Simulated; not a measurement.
# What HF and r²SCAN cost for BSiHCl

BSiHCl (SMILES [Si]BCl) has 4 atoms, and is taken here as neutral and with spin multiplicity 2. A run at the r²SCAN-D4/def2-SVP level (55 basis functions) took 2.1 s, on 2 threads of an Arm Neoverse V1. Every run below took under ten seconds.

Neighbour distances: B–Cl 1.78 Å, B–Si 1.92 Å, B–H 1.18 Å. Single points, run with an electronic-structure code. Settings: unrestricted. Each run used 2 threads of an Arm Neoverse V1.

| Method | Basis | Energy (hartree) | Wall time | Notes |
| --- | --- | --- | --- | --- |
| r²SCAN-D4 | def2-SVP (55 functions) | −774.74539 | 2.1 s | no search from other starts |
| HF | STO-3G (24 functions) | −765.07817 | 0.20 s |  |

No ratio is drawn from the two times, since the runs differ in settings.

The r²SCAN-D4/def2-SVP run was launched with `dft run input.yaml --threads 2 --pin off --max-ram 4350MiB --events-out events.jsonl --progress --plain --runs-dir runs`.

Times are wall-clock times, each measured once on a host shared with other jobs, which makes it rough. The times of the program are those of a development build of December 2026. Unless noted, its times include a search for a lower state from other starts. The results hold for the settings shown, and need not be converged.
